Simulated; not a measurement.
# What r²SCAN and CCSD(T) cost for C3H4BClN2

C3H4BClN2 (SMILES Bc1nc(Cl)c[nH]1) has 11 atoms, and is taken here as neutral and with spin multiplicity 1. A run at the CCSD(T)/def2-SVP level (122 basis functions) needed 70 s, on 2 threads of an AMD EPYC (Zen 3). Every run below took under five minutes.

Neighbour distances include: C–Cl 1.73 Å, C–N 1.34 to 1.40 Å, C–C 1.41 Å, B–C 1.52 Å. Single points, computed with an electronic-structure code. Each run used 2 threads of an AMD EPYC (Zen 3).
- MP2 (def2-TZVPP, 284 functions; 11 frozen orbitals): 39 s; energy −710.25416 hartree, correlation energy −1.16418 hartree
- CCSD(T) (def2-SVP, 122 functions; 11 frozen orbitals): 70 s; energy −709.66289 hartree, correlation energy −1.01153 hartree

No ratio is drawn from the two times, since the runs differ in settings.

Another geometry was used too. Neighbour distances include: C–Cl 1.70 Å, C–N 1.33 to 1.38 Å, C–C 1.38 Å, B–C 1.52 Å. Single point, computed with an electronic-structure code. Settings: def2-SVP (122 functions); no search from other starts. r²SCAN-D4 took 6.0 s on 2 threads of an AMD EPYC (Zen 3). Result: energy −710.75963 hartree, HOMO–LUMO gap 3.50 eV.

The CCSD(T)/def2-SVP run was launched with `dft run input.yaml --threads 2 --pin off --max-ram 5220MiB --events-out events.jsonl --progress --plain --runs-dir runs`.

Times are wall-clock times, each measured once on a shared host, where other jobs can slow it. The program was a development build of December 2026, and later builds may differ in speed. Unless noted, its times include a search for a lower state from other starts. The results hold for the settings shown, and need not be converged.
